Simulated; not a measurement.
# AlSiNH5Cl at 2 levels of theory: results, times and hardware

AlSiNH5Cl (SMILES N[SiH+][AlH2-][Cl]) has 9 atoms, and is taken here as neutral and with spin multiplicity 1. A run at the r²SCAN-D4/def2-SVP level (93 basis functions) finished in 2.9 s, on 1 thread of an Arm Neoverse V2.

Neighbour distances include: Al–Cl 2.04 Å, Al–Si 2.51 Å, Si–N 1.69 Å, Si–H 1.49 Å. Single points, run with an electronic-structure code. Hardware for each run: 1 thread of an Arm Neoverse V2.
- r²SCAN-D4 (def2-SVP, 93 functions; no search from other starts): 2.9 s; energy −1049.45628 hartree, HOMO–LUMO gap 3.00 eV
- HF (STO-3G, 37 functions): 0.20 s; energy −1035.90926 hartree

No cost ratio is given, since the runs differ in settings.

The r²SCAN-D4/def2-SVP run was launched with `dft run input.yaml --threads 1 --pin off --max-ram 2610MiB --events-out events.jsonl --progress --plain --runs-dir runs`.

Each time is the wall time of a single run on a host shared with other jobs, which makes it rough. The program was a development build of December 2026, and later builds may differ in speed. Unless noted, its times include a search for a lower state from other starts. The results hold for the settings shown, and need not be converged.
